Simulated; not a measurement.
# ScGa5S at 2 levels of theory: results, times and hardware

The system is a crystal of composition ScGa5S. A run at the r²SCAN level (14 atoms, 10×10×2 k mesh) needed 2.7 min, on 1 thread of an Arm Neoverse V1.

Cell: 14 atoms, space group P4/nmm, edges of 3.550, 3.550 and 20.790 Å, angles of 90°, 18.72 Å³ per atom. Single points with forces and stress, computed with an electronic-structure code. Settings: no spin polarisation. Hardware for each run: 1 thread of an Arm Neoverse V1.

| Method | Basis | k mesh | Gap (eV) | Pressure (GPa) | Largest force (eV/Å) | Wall time |
| --- | --- | --- | --- | --- | --- | --- |
| PBE | PAW, 420 eV | 6×6×1 | none | 0.0 | 0.091 | 18 s |
| r²SCAN | PAW, 500 eV | 10×10×2 | none | −2.2 | 0.217 | 2.7 min |

No ratio is drawn from the two times, since the runs differ in settings.

The r²SCAN run was launched with `dft run input.yaml --threads 1 --pin off --max-ram 2560MiB --backend cpu --events-out ev --progress --plain --runs-dir out`.

Times are wall-clock times, each measured once on a host shared with other jobs, which makes it rough. The times of the program are those of a development build of December 2026. The results hold for the settings shown, and need not be converged.
